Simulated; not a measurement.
# SiSbH3F2 at 2 levels of theory: results, times and hardware

SiSbH3F2 (SMILES F[SiH](F)[SbH2]) has 7 atoms, and is taken here as neutral and with spin multiplicity 3, which need not be its ground state. A run at the PBE0/def2-TZVPD level (206 basis functions) finished in 12 s, on 2 threads of an Intel Xeon 6975P-C (Granite Rapids).

Neighbour distances: Si–Sb 2.56 Å, Si–F 1.62 Å, Sb–H 1.72 Å, Si–H 1.49 Å. Single point, computed with an electronic-structure code. Settings: def2-TZVPD (206 functions); unrestricted; core potential. PBE0 took 12 s on 2 threads of an Intel Xeon 6975P-C (Granite Rapids). Result: energy −730.98246 hartree.

Another geometry was used too. Neighbour distances: Si–Sb 2.51 Å, Si–F 1.61 Å, Sb–H 1.69 Å, Si–H 1.45 Å. Single point, run with an electronic-structure code. Settings: def2-SVP (87 functions); unrestricted; no search from other starts; core potential. r²SCAN-D4 took 1.7 s on 2 threads of an Intel Xeon 6975P-C (Granite Rapids). Result: energy −730.89263 hartree.

The PBE0/def2-TZVPD run was launched with `dft run input.yaml --threads 2 --pin off --max-ram 5220MiB --events-out events.jsonl --progress --plain --runs-dir runs`.

Each time is the wall time of a single run on a host shared with other jobs, which makes it rough. The times of the program are those of a development build of December 2026. Unless noted, its times include a search for a lower state from other starts. Results belong to these settings; their convergence is not shown here.
